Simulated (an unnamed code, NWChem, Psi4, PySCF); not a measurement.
The cost of calculations on C2H7N

C2H7N (SMILES CCN) has 10 atoms, and is taken here as neutral and with spin multiplicity 3, which need not be its ground state. A run at the CCSD(T)/cc-pVDZ level (77 basis functions) took 47 s in the unnamed code, on 1 thread of an Arm Neoverse V1.

Neighbour distances: C–N 1.45 Å, C–C 1.52 Å, N–H 1.01 Å, C–H 1.09 Å. Single points, run with the unnamed code. Settings: cc-pVDZ (77 functions); unrestricted. Each one ran with 1 thread of an Arm Neoverse V1.

Method   Energy (hartree)  Correlation energy (hartree)  Wall time  Notes
BLYP     −134.85895        –                             8.7 s
PBE      −134.75250        –                             9.0 s
r²SCAN   −134.85404        –                             15 s
HF       −134.03229        –                             2.9 s
B3LYP    −134.93849        –                             14 s
HSE06    −134.76392        –                             15 s
ωB97M-V  −134.83994        –                             1.8 min
B2PLYP   −134.77072        –                             13 s       3 frozen orbitals
MP2      −134.47536        −0.44307                      2.8 s      3 frozen orbitals
RPA@PBE  −134.77234        −0.77862                      16 s       3 frozen orbitals
CCSD(T)  −134.53847        −0.50618                      47 s       3 frozen orbitals

No ratio to PBE is drawn for the higher levels, because of different settings or searches for a lower state. MP2 gives 88 % of the correlation energy of CCSD(T).

The geometry is the same as above. Single points, run with Psi4 1.11. Settings: cc-pVDZ (77 functions); unrestricted.

Method  Energy (hartree)  Correlation energy (hartree)  Dipole (D)  Notes
PBE     −134.75250        –                             1.77
r²SCAN  −134.85405        –                             2.39
HF      −134.03229        –                             2.82        also forces
HSE06   −134.78334        –                             2.12
B2PLYP  −134.77071        –                             –           3 frozen orbitals; density fitting for correlation
MP2     −134.47536        −0.44307                      –           3 frozen orbitals
MP3     −134.51621        −0.48392                      –           3 frozen orbitals
CCSD    −134.52439        −0.49210                      –           3 frozen orbitals

No ratio to PBE is drawn for the higher levels, since the runs differ in hardware or settings. MP2 gives 90 % of the correlation energy of CCSD.

The geometry is the same as above. Single points, computed with PySCF 2.14.0. Settings: cc-pVDZ (77 functions); unrestricted.

Method   Energy (hartree)  Correlation energy (hartree)  Dipole (D)  Notes
PBE      −134.75250        –                             1.77
r²SCAN   −134.85404        –                             2.39
B3LYP    −134.93849        –                             1.93
B2PLYP   −134.77072        –                             –           3 frozen orbitals
CCSD(T)  −134.53847        −0.50618                      –           3 frozen orbitals

The geometry is the same as above. Single points, computed with NWChem 7.3.0. Settings: cc-pVDZ (77 functions); unrestricted.

Method  Energy (hartree)  Correlation energy (hartree)  Dipole (D)  Notes
PBE     −134.75250        –                             –
TPSS    −134.95982        –                             2.13
HF      −134.03229        –                             2.82
PBE0    −134.77166        –                             –
B2PLYP  −134.77072        –                             –           3 frozen orbitals
MP2     −134.47536        −0.44307                      –           3 frozen orbitals
MP3     −134.51621        −0.48392                      –           3 frozen orbitals
CCSD    −134.52439        −0.49210                      –           3 frozen orbitals

No ratio to PBE is drawn for the higher levels, because of different hardware or settings or possibly different loads on the hosts. MP2 gives 90 % of the correlation energy of CCSD.

The CCSD(T) (unnamed code) run was launched with:
    dft run molecule.yaml --threads 1 --pin off --max-ram 3480MiB --events-out events.jsonl --progress --plain --runs-dir runs

Each time is the wall time of a single run on a shared host, where other jobs can slow it. The unnamed code was a development build of December 2026, and later builds may differ in speed. Unless noted, its times include a search for a lower state from other starts. The results hold for the settings shown, and need not be converged.
